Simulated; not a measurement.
# What PBE and HSE06 cost for W18S36O

The system is a supercell of composition W18S36O with a charge of −1 per cell. A run at the HSE06 level (55 atoms, 1×1×1 shifted k mesh) took 80 s, on one NVIDIA H100 GPU and 2 threads of an AMD EPYC 7R13 (Zen 3), building on an earlier run. Every run below took under five minutes.

Cell: 55 atoms, edges of 9.381, 9.381 and 12.165 Å, angles of 90°, 90° and 120°, 16.86 Å³ per atom. Single points with forces, run with an electronic-structure code. Settings: a 1×1×1 shifted k mesh; spin-polarised; total moment held. Hardware for each run: one NVIDIA H100 GPU and 2 threads of an AMD EPYC 7R13 (Zen 3).

| Method | Basis | Gap (eV) | Largest force (eV/Å) | Net moment (μB) | Wall time | Notes |
| --- | --- | --- | --- | --- | --- | --- |
| PBE | PAW (an earlier set), 550 eV | 0.54 | 0.019 | 1.00 | 3.6 s |  |
| r²SCAN | PAW (an earlier set), 500 eV | 1.04 | 0.410 | 1.00 | 5.8 s |  |
| HSE06 | PAW (an earlier set), 420 eV | 1.82 | 0.680 | 1.00 | 80 s | started from an earlier run; also populations, field gradients and analysis of states |

No ratio to PBE is drawn for r²SCAN or HSE06, since the runs differ in settings. At one k point in this cell, the results of HSE06 may be off.

Each time is the wall time of a single run on a host shared with other jobs, which makes it rough. Other jobs may have used the GPU too. The times of the program are those of a development build of December 2026. With spin, its times can include a search for a lower state. Gaps lie between the cell's highest filled and lowest empty level on the k mesh. The 1×1×1 mesh is coarse, and a denser one would cost more. The results hold for the settings shown, and need not be converged.
